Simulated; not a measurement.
# How long does r²SCAN take for MgAlSiH5O?

MgAlSiH5O has 9 atoms, and is taken here as neutral and with spin multiplicity 1. A run at the r²SCAN-D4/def2-SVP level (93 basis functions) needed 1.8 s, on 2 threads of an Arm Neoverse V2. Every run below took under ten seconds.

Neighbour distances include: Mg–Si 2.62 Å, Mg–Al 2.71 Å, Si–O 1.61 Å, Al–O 1.75 Å. Single points, computed with an electronic-structure code. Each run used 2 threads of an Arm Neoverse V2.

| Method | Basis | Energy (hartree) | Wall time | Notes |
| --- | --- | --- | --- | --- |
| r²SCAN-D4 | def2-SVP (93 functions) | −809.82298 | 1.8 s | no search from other starts |
| HF | STO-3G (37 functions) | −798.48336 | 0.12 s |  |

No ratio is drawn from the two times, since the runs differ in settings.

The r²SCAN-D4/def2-SVP run was launched with `dft run input.yaml --threads 2 --pin off --max-ram 4350MiB --events-out events.jsonl --progress --plain --runs-dir runs`.

Times are wall-clock times, each measured once on a host shared with other jobs, which makes it rough. The times of the program are those of a development build of December 2026. Unless noted, its times include a search for a lower state from other starts. The results hold for the settings shown, and need not be converged.
